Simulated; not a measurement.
C3H9CeO3 at 6 levels of theory: results, times and hardware

C3H9CeO3 has 16 atoms, and is taken here as neutral and with spin multiplicity 2. A run at the MP2/def2-TZVP level (333 basis functions) took 2.3 min, on 4 threads of an Intel Xeon Platinum 8375C (Ice Lake), building on an earlier run. Every run below took under five minutes.

Neighbour distances: Ce–O 2.11 to 2.12 Å, Ce–C 3.49 Å, C–O 1.39 Å, C–H 1.12 Å. Single points, computed with an electronic-structure code. Settings: unrestricted; core potential. Hardware for each run: 4 threads of an Intel Xeon Platinum 8375C (Ice Lake).

Method        Basis                       Energy (hartree)  Correlation energy (hartree)  Dipole (D)  Wall time  Notes
PBE-D4        def2-TZVP (333 functions)   −820.33196        –                             2.65        43 s       no search from other starts; started from an earlier run; also forces
r²SCAN-D4     def2-TZVP (333 functions)   −820.67446        –                             –           70 s       no search from other starts; started from an earlier run
B3LYP-D3(BJ)  def2-mTZVP (225 functions)  −820.83086        –                             –           72 s
ωB97M-V       def2-TZVP (333 functions)   −820.56710        –                             –           4.8 min    no search from other starts; started from an earlier run
ωB97X-V       def2-TZVP (333 functions)   −820.58022        –                             –           3.9 min    no search from other starts; started from an earlier run
MP2           def2-TZVP (333 functions)   −819.43487        −2.12998                      –           2.3 min    10 frozen orbitals; no search from other starts; started from an earlier run

No ratio to PBE-D4/def2-TZVP is drawn for the higher levels, since the runs differ in settings.

The MP2/def2-TZVP run was launched with:
    dft run in.yaml --threads 4 --pin off --events-out ev --progress --plain --max-ram 6963MiB

Each time is the wall time of a single run on a host shared with other jobs, which makes it rough. The times of the program are those of a development build of December 2026. Unless noted, its times include a search for a lower state from other starts. Results belong to these settings; their convergence is not shown here.
